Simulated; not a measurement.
The cost of calculations on CuGaNH4S

CuGaNH4S (SMILES [NH3+][Ga]([SH])[Cu]) has 8 atoms, and is taken here with a charge of +1 and with spin multiplicity 1. A run at the r²SCAN-D4/def2-SVP level (115 basis functions) took 1.9 s, on 2 threads of an Intel Xeon Platinum 8488C (Sapphire Rapids).

Neighbour distances include: Cu–Ga 2.31 Å, Ga–S 2.23 Å, Ga–N 2.35 Å, S–H 1.34 Å. Single points, computed with an electronic-structure code. Hardware for each run: 2 threads of an Intel Xeon Platinum 8488C (Sapphire Rapids).

Method     Basis                     Energy (hartree)  HOMO–LUMO gap (eV)  Wall time  Notes
r²SCAN-D4  def2-SVP (115 functions)  −4019.83524       3.23                1.9 s      no search from other starts
HF         STO-3G (54 functions)     −3970.31299       –                   6.0 s

No ratio is drawn from the two times, since the runs differ in settings.

The r²SCAN-D4/def2-SVP run was launched with:
    dft run input.yaml --threads 2 --pin off --max-ram 4350MiB --events-out events.jsonl --progress --plain --runs-dir runs

Times are wall-clock times, each measured once on a host shared with other jobs, which makes it rough. The program was a development build of December 2026, and later builds may differ in speed. Unless noted, its times include a search for a lower state from other starts. The results hold for the settings shown, and need not be converged.
